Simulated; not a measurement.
# The cost of calculations on LiAlSi2H3

LiAlSi2H3 has 7 atoms, and is taken here as neutral and with spin multiplicity 2. A run at the CCSD(T)/def2-SVP level (78 basis functions) finished in 13 s, on 1 thread of an Arm Neoverse V1. Every run below took under a minute.

Neighbour distances include: Si–Si 2.20 Å, Al–Si 2.35 Å, Li–Si 2.58 to 2.67 Å, Si–H 1.68 Å. Single points, computed with an electronic-structure code. Settings: unrestricted. Each run used 1 thread of an Arm Neoverse V1.

| Method | Basis | Energy (hartree) | Correlation energy (hartree) | Wall time | Notes |
| --- | --- | --- | --- | --- | --- |
| MP2 | def2-TZVPP (187 functions) | −829.24340 | −0.32897 | 30 s | 15 frozen orbitals |
| CCSD(T) | def2-SVP (78 functions) | −828.93142 | −0.30802 | 13 s | 15 frozen orbitals |

No cost ratio is given, since the runs differ in settings. ⟨S²⟩ of the unrestricted determinant reaches 1.21, against 0.75 for a pure spin state. The T1 diagnostic reaches 0.054, so coupled cluster is less dependable here than usual.

The CCSD(T)/def2-SVP run was launched with `dft run input.yaml --threads 1 --pin off --max-ram 2610MiB --events-out events.jsonl --progress --plain --runs-dir runs`.

Times are wall-clock times, each measured once on a host shared with other jobs, which makes it rough. The times of the program are those of a development build of December 2026. Unless noted, its times include a search for a lower state from other starts. The results hold for the settings shown, and need not be converged.
